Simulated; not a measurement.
# What PBE and r²SCAN cost for W45

The system is a slab of composition W45. A run at the r²SCAN level (45 atoms, 4×4×1 k mesh) took 22 s, on one NVIDIA H100 GPU and 4 threads of an AMD EPYC 7R13 (Zen 3). Every run below took under a minute.

Cell: 45 atoms, edges of 9.480, 9.480 and 22.820 Å, angles of 90°. Single points with forces, computed with an electronic-structure code. Settings: a 4×4×1 k mesh; no spin polarisation. Each run used one NVIDIA H100 GPU and 4 threads of an AMD EPYC 7R13 (Zen 3).

| Method | Basis | Gap (eV) | Largest force (eV/Å) | Wall time |
| --- | --- | --- | --- | --- |
| PBE | PAW, 420 eV | none | 1.500 | 26 s |
| revPBE-D3(BJ) | PAW, 420 eV | none | 1.425 | 21 s |
| r²SCAN | PAW, 500 eV | none | 1.714 | 22 s |

No ratio to PBE is drawn for r²SCAN, since the runs differ in settings. The forces show that the atoms are well away from equilibrium.

Each time is the wall time of a single run on a host shared with other jobs, which makes it rough. Other jobs may have used the GPU too. The times of the program are those of a development build of December 2026. Results belong to these settings; their convergence is not shown here.
